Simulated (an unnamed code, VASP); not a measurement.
What PBE and HSE06 cost for Si2C

The system is a crystal of composition Si2C. A run at the HSE06 level (6 atoms, 6×6×2 k mesh) took 14 s in the unnamed code, on 4 threads of an Arm Neoverse V2.

Cell: 6 atoms, space group P-3m1, edges of 3.538, 3.538 and 8.461 Å, angles of 90°, 90° and 120°, 15.28 Å³ per atom. Single points with forces and stress, computed with the unnamed code. Settings: no spin polarisation.

Method  Basis        k mesh   Gap (eV)  Pressure (GPa)  Largest force (eV/Å)  Wall time  Hardware                          Notes
PBE     PAW, 420 eV  6×6×2    none      1.6             0.302                 0.50 s     4 threads, Arm Neoverse V2
r²SCAN  PAW, 500 eV  12×12×4  none      0.0             0.002                 1.8 s      4 threads, AMD EPYC 9R45 (Zen 5)  also bands on a path
HSE06   PAW, 420 eV  6×6×2    none      −1.1            0.184                 14 s       4 threads, Arm Neoverse V2

No ratio to PBE is drawn for r²SCAN or HSE06, because of different hardware or settings or a very short run.

Starting cell: 6 atoms, space group P-3m1, edges of 3.241, 3.241 and 8.619 Å, angles of 90°, 90° and 120°, 13.07 Å³ per atom. Relaxation of cell and atoms, run with VASP 6.6.1. Settings: plane waves to 600 eV with PAW (C, Si); a 12×12×4 k mesh; no spin polarisation; r²SCAN. Result: relaxed volume 12.90 Å³/atom, no gap.

The HSE06 run was launched with:
    dft run input.yaml --threads 4 --pin off --max-ram 4608MiB --backend cpu --events-out ev --progress --plain --runs-dir out

Times are wall-clock times, each measured once on a shared host, where other jobs can slow it. The times of the unnamed code are those of a development build of December 2026. The results hold for the settings shown, and need not be converged.
